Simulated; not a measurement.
# Timings for C4H8BN: r²SCAN, CCSD(T) and more

C4H8BN (SMILES BC(C)(C)C#N) has 14 atoms, and is taken here as neutral and with spin multiplicity 1. A run at the CCSD(T)/def2-SVP level (124 basis functions) took 36 s, on 2 threads of an Intel Xeon at 2.5 GHz (Skylake/Cascade Lake). Every run below took under a minute.

Neighbour distances include: C–N 1.16 Å, C–C 1.47 to 1.55 Å, B–C 1.59 Å, C–H 1.10 Å. Single points, run with an electronic-structure code. Each one ran with 2 threads of an Intel Xeon at 2.5 GHz (Skylake/Cascade Lake).

| Method | Basis | Energy (hartree) | Correlation energy (hartree) | Wall time | Notes |
| --- | --- | --- | --- | --- | --- |
| MP2 | def2-TZVPP (298 functions) | −236.28092 | −0.96068 | 24 s | 6 frozen orbitals |
| CCSD(T) | def2-SVP (124 functions) | −235.93704 | −0.87856 | 36 s | 6 frozen orbitals |

No cost ratio is given, since the runs differ in settings.

Another geometry was used too. Neighbour distances include: C–N 1.14 Å, C–C 1.45 to 1.54 Å, B–C 1.59 Å, C–H 1.09 Å. Single point, computed with an electronic-structure code. Settings: def2-SVP (124 functions); no search from other starts. r²SCAN-D4 took 5.7 s on 2 threads of an Intel Xeon at 2.5 GHz (Skylake/Cascade Lake). Result: energy −236.46779 hartree, HOMO–LUMO gap 5.10 eV.

The CCSD(T)/def2-SVP run was launched with `dft run input.yaml --threads 2 --pin off --max-ram 5220MiB --events-out events.jsonl --progress --plain --runs-dir runs`.

Each time is the wall time of a single run on a shared host, where other jobs can slow it. The times of the program are those of a development build of December 2026. Unless noted, its times include a search for a lower state from other starts. The results hold for the settings shown, and need not be converged.
